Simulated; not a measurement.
# Timings for WH5F2: BLYP and B3LYP

WH5F2 has 8 atoms, and is taken here as neutral and with spin multiplicity 2. A geometry optimisation at the B3LYP-D4/def2-SVP level (85 basis functions) finished in 85 s, on 2 threads of an Arm Neoverse V1. Every run below took under five minutes.

Neighbour distances at the start: W–F 1.87 to 1.91 Å, W–H 1.69 to 1.89 Å. Geometry optimisation, run with an electronic-structure code. Settings: def2-SVP (85 functions); unrestricted; core potential. B3LYP-D4 took 85 s on 2 threads of an Arm Neoverse V1. Result: energy −269.66051 hartree, dipole 1.51 D.

Neighbour distances at the start: W–F 1.86 to 2.34 Å, W–H 1.70 to 1.74 Å. Geometry optimisation, computed with an electronic-structure code. Settings: def2-SVP (85 functions); unrestricted; core potential. BLYP took 79 s on 2 threads of an Arm Neoverse V2. Result: energy −269.58653 hartree, dipole 1.11 D.

The B3LYP-D4 run was launched with `dft run input.yaml --threads 2 --pin off --max-ram 3072MiB --backend cpu --events-out ev --progress --plain --runs-dir out`.

Times are wall-clock times, each measured once on a host shared with other jobs, which makes it rough. The program was a development build of December 2026, and later builds may differ in speed. Unless noted, its times include a search for a lower state from other starts. Results belong to these settings; their convergence is not shown here.
